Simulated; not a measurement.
Timings for CBCl2F3O: LDA, CCSD(T) and more

CBCl2F3O (SMILES FC(F)(F)OB(Cl)Cl) has 8 atoms, and is taken here as neutral and with spin multiplicity 1. A run at the CCSD(T)/def2-TZVPP level (270 basis functions) needed 11 min, on 4 threads of an Arm Neoverse V1.

Neighbour distances: B–Cl 1.74 Å, C–F 1.32 to 1.33 Å, C–O 1.36 Å, B–O 1.36 Å. Single points, run with an electronic-structure code. Hardware for each run: 4 threads of an Arm Neoverse V1.

Method        Basis                       Energy (hartree)  Correlation energy (hartree)  HOMO–LUMO gap (eV)  Dipole (D)  Wall time  Notes
LDA           def2-TZVPP (270 functions)  −1352.49275       –                             5.69                –           1.9 s
BLYP-D4       def2-TZVPP (270 functions)  −1358.43148       –                             5.85                –           3.4 s
B97M-V        def2-TZVPP (270 functions)  −1358.12495       –                             6.81                –           13 s
r²SCAN-D4     def2-TZVPP (270 functions)  −1358.23182       –                             6.54                0.42        8.0 s      also forces
CAM-B3LYP-D4  def2-TZVPP (270 functions)  −1358.39282       –                             10.85               –           6.5 s
HSE06-D4      def2-TZVPP (270 functions)  −1357.71190       –                             7.50                –           6.0 s
PBE0-D4       def2-TZVPP (270 functions)  −1357.74577       –                             8.29                –           5.5 s
PBE-QIDH      def2-TZVPP (270 functions)  −1357.51824       –                             –                   –           10 s       16 frozen orbitals
MP2           def2-QZVPP (482 functions)  −1356.88274       −1.73670                      –                   –           35 s       16 frozen orbitals
RPA@PBE       def2-TZVPP (270 functions)  −1357.42738       −2.42532                      –                   –           9.5 s      16 frozen orbitals
CCSD(T)       def2-TZVPP (270 functions)  −1356.78368       −1.68154                      –                   –           11 min     16 frozen orbitals

With matching settings and hardware, PBE-QIDH/def2-TZVPP took about 5.4 times as long as LDA/def2-TZVPP, RPA@PBE/def2-TZVPP about 5.1 times and CCSD(T)/def2-TZVPP about 360 times. No ratio to LDA/def2-TZVPP is drawn for r²SCAN-D4/def2-TZVPP or MP2/def2-QZVPP, since the runs differ in settings.

The CCSD(T)/def2-TZVPP run was launched with:
    dft run in.yaml --threads 4 --pin off --events-out ev --progress --plain --max-ram 11315MiB

Times are wall-clock times, each measured once on a shared host, where other jobs can slow it. The program was a development build of December 2026, and later builds may differ in speed. Unless noted, its times include a search for a lower state from other starts. Results belong to these settings; their convergence is not shown here.
